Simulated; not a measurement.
# What r²SCAN and CCSD(T) cost for CH6F2Ge2

CH6F2Ge2 (SMILES [CH3][Ge]([F])([F])[GeH3]) has 11 atoms, and is taken here as neutral and with spin multiplicity 1. A run at the CCSD(T)/def2-SVP level (136 basis functions) took 2.5 min, on 2 threads of an AMD EPYC (Zen 3).

Neighbour distances include: Ge–Ge 2.41 Å, Ge–F 1.75 Å, Ge–C 1.93 Å, Ge–H 1.53 Å. Single points, computed with an electronic-structure code. Each one ran with 2 threads of an AMD EPYC (Zen 3).
- PBE0 (def2-SVPD, 190 functions; also forces): 31 s; energy −4394.04948 hartree, HOMO–LUMO gap 8.17 eV, dipole 3.42 D
- MP2 (def2-TZVPP, 273 functions; 21 frozen orbitals): 43 s; energy −4392.37308 hartree, correlation energy −1.19332 hartree
- CCSD(T) (def2-SVP, 136 functions; 21 frozen orbitals): 2.5 min; energy −4391.37150 hartree, correlation energy −1.02622 hartree

No ratio to PBE0/def2-SVPD is drawn for MP2/def2-TZVPP or CCSD(T)/def2-SVP, since the runs differ in settings.

Another geometry was used too. Neighbour distances include: Ge–Ge 2.43 Å, Ge–F 1.78 Å, Ge–C 1.99 Å, Ge–H 1.50 Å. Single point, computed with an electronic-structure code. Settings: def2-SVP (136 functions); no search from other starts. r²SCAN-D4 took 7.2 s on 2 threads of an AMD EPYC (Zen 3). Result: energy −4394.66553 hartree.

The CCSD(T)/def2-SVP run was launched with `dft run input.yaml --threads 2 --pin off --max-ram 4350MiB --events-out events.jsonl --progress --plain --runs-dir runs`.

Each time is the wall time of a single run on a shared host, where other jobs can slow it. The program was a development build of December 2026, and later builds may differ in speed. Unless noted, its times include a search for a lower state from other starts. The results hold for the settings shown, and need not be converged.
